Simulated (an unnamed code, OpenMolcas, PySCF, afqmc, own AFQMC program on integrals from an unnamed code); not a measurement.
# What PBE and CCSD(T) cost for CH4

CH4 has 5 atoms, and is taken here with a charge of +1 and with spin multiplicity 2. A run at the CCSD(T)/def2-QZVPP level (177 basis functions) finished in 14 s in the unnamed code, on 4 threads of an Arm Neoverse N1.

Neighbour distances: C–H 1.12 Å. The geometry need not be a minimum. Single points, run with the unnamed code.

| Method | Basis | Energy (hartree) | Correlation energy (hartree) | Wall time | Hardware | Notes |
| --- | --- | --- | --- | --- | --- | --- |
| PBE | cc-pVDZ (34 functions) | −39.98999 | – | 0.51 s | 1 thread, Arm Neoverse V1 | unrestricted |
| r²SCAN | cc-pVDZ (34 functions) | −40.02730 | – | 1.1 s | 1 thread, Arm Neoverse V1 | unrestricted |
| HF | cc-pVDZ (34 functions) | −39.76113 | – | 0.67 s | 1 thread, Arm Neoverse V1 | unrestricted |
| B3LYP | cc-pVDZ (34 functions) | −40.05437 | – | 0.57 s | 1 thread, Arm Neoverse V1 | unrestricted |
| PBE0 | cc-pVDZ (34 functions) | −39.99884 | – | 0.51 s | 1 thread, Arm Neoverse V1 | unrestricted |
| ωB97M-V | cc-pVDZ (34 functions) | −40.00907 | – | 1.8 s | 1 thread, Arm Neoverse V1 | unrestricted |
| B2PLYP | cc-pVDZ (34 functions) | −39.99444 | – | 0.60 s | 1 thread, Arm Neoverse V1 | 1 frozen orbital; unrestricted |
| MP2 | 6-31G (17 functions) | −39.81792 | −0.08199 | 0.15 s | 1 thread, Arm Neoverse V1 | 1 frozen orbital; unrestricted; also forces |
| RPA@PBE | cc-pVDZ (34 functions) | −40.01589 | −0.26021 | 0.60 s | 1 thread, Arm Neoverse V1 | 1 frozen orbital; unrestricted |
| SC-NEVPT2(3,3) | 6-31G (17 functions) | −39.81996 | – | 0.18 s | 1 thread, Arm Neoverse V1 | frozen core; restricted open-shell |
| CCSD(T) | cc-pVDZ (34 functions) | −39.92252 | −0.16139 | 0.42 s | 1 thread, Arm Neoverse V1 | 1 frozen orbital; unrestricted |
| CCSD(T) | def2-TZVPP (87 functions) | −39.96579 | −0.19083 | 1.8 s | 1 × NVIDIA H100 + 1 thread, AMD EPYC 7R13 (Zen 3) | 1 frozen orbital; unrestricted |
| CCSD(T) | def2-QZVPP (177 functions) | −39.97701 | −0.19981 | 14 s | 4 threads, Arm Neoverse N1 | 1 frozen orbital; unrestricted |
| CCSDT(Q) | cc-pVDZ (34 functions) | −39.92319 | −0.16206 | 4.5 s | 1 thread, Arm Neoverse V1 | 1 frozen orbital; unrestricted |
| CCSDTQ | 6-31G (17 functions) | −39.83946 | −0.10353 | 11 s | 1 thread, Arm Neoverse V1 | 1 frozen orbital; unrestricted |
| full CI | 6-31G (17 functions) | −39.83946 | – | 1.6 s | 1 thread, Arm Neoverse V1 | 1 frozen orbital; restricted open-shell |

No ratio to PBE/cc-pVDZ is drawn for the higher levels, because of different hardware or settings or searches for a lower state. CCSDT(Q)/cc-pVDZ lies 0.67 millihartree below CCSD(T)/cc-pVDZ.

The geometry is the same as above. Single points, run with afqmc (an in-house AFQMC program). Settings: unrestricted; 7 correlated electrons; integrals made beforehand.

| Method | Basis | Energy (hartree) | Hardware | Notes |
| --- | --- | --- | --- | --- |
| AFQMC/HF | 6-31G (17 functions) | −39.84023 | 1 × NVIDIA H100 + 2 threads, AMD EPYC 7R13 (Zen 3) | phaseless, with the HF trial state; statistical error 0.60 millihartree |
| AFQMC/HF | cc-pVDZ (34 functions) | −39.92479 | 1 thread, Arm Neoverse V1 | phaseless, with the HF trial state; statistical error 1.62 millihartree |

Another geometry was used too. Neighbour distances: C–H 1.10 Å. Single points, run with PySCF 2.14.0 (with in-house routines). Settings: unrestricted.

| Method | Basis | Energy (hartree) | Correlation energy (hartree) | Hardware | Notes |
| --- | --- | --- | --- | --- | --- |
| PBE-D3(BJ) | ma-def2-TZVP (59 functions) | −39.95361 | – | 1 thread, Arm Neoverse N1 | density fitting |
| r²SCAN-D3(BJ) | ma-def2-TZVP (59 functions) | −39.98725 | – | 1 thread, Arm Neoverse N1 | density fitting |
| HF | jun-cc-pV(T+d)Z (95 functions) | −39.72810 | – | 1 thread, Arm Neoverse V1 | density fitting |
| B3LYP-D3(BJ) | ma-def2-TZVP (59 functions) | −40.02093 | – | 1 thread, Arm Neoverse V1 | density fitting |
| MP2 | jun-cc-pV(T+d)Z (95 functions) | −39.88579 | −0.15770 | 1 thread, Arm Neoverse V1 | 1 frozen orbital |
| CCSD(T) | jun-cc-pV(T+d)Z (95 functions) | −39.91298 | −0.18489 | 1 thread, Arm Neoverse V1 | 1 frozen orbital |

No ratio to PBE-D3(BJ)/ma-def2-TZVP is drawn for the higher levels, since the runs differ in hardware or settings. MP2/jun-cc-pV(T+d)Z gives 85 % of the correlation energy of CCSD(T)/jun-cc-pV(T+d)Z.

Another geometry was used too. Neighbour distances: C–H 1.09 Å. Single points, run with OpenMolcas 26.06. Settings: STO-3G (9 functions). Each run used 1 thread of an Arm Neoverse V1.

| Method | Energy (hartree) | Notes |
| --- | --- | --- |
| PBE | −39.45991 | unrestricted |
| r²SCAN | −39.49650 | unrestricted |
| HF | −39.24122 | unrestricted |
| PBE0 | −39.47126 | unrestricted |
| CCSD(T) | −39.30500 | 1 frozen orbital; restricted open-shell |

The CCSD(T)/def2-QZVPP run was launched with `dft run in.yaml --threads 4 --pin off --events-out ev --progress --plain --max-ram 9574MiB`.

Each time is the wall time of a single run on a host shared with other jobs, which makes it rough. Other jobs may have used the GPU too. The unnamed code was a development build of December 2026, and later builds may differ in speed. Unless noted, its times include a search for a lower state from other starts. Results belong to these settings; their convergence is not shown here.
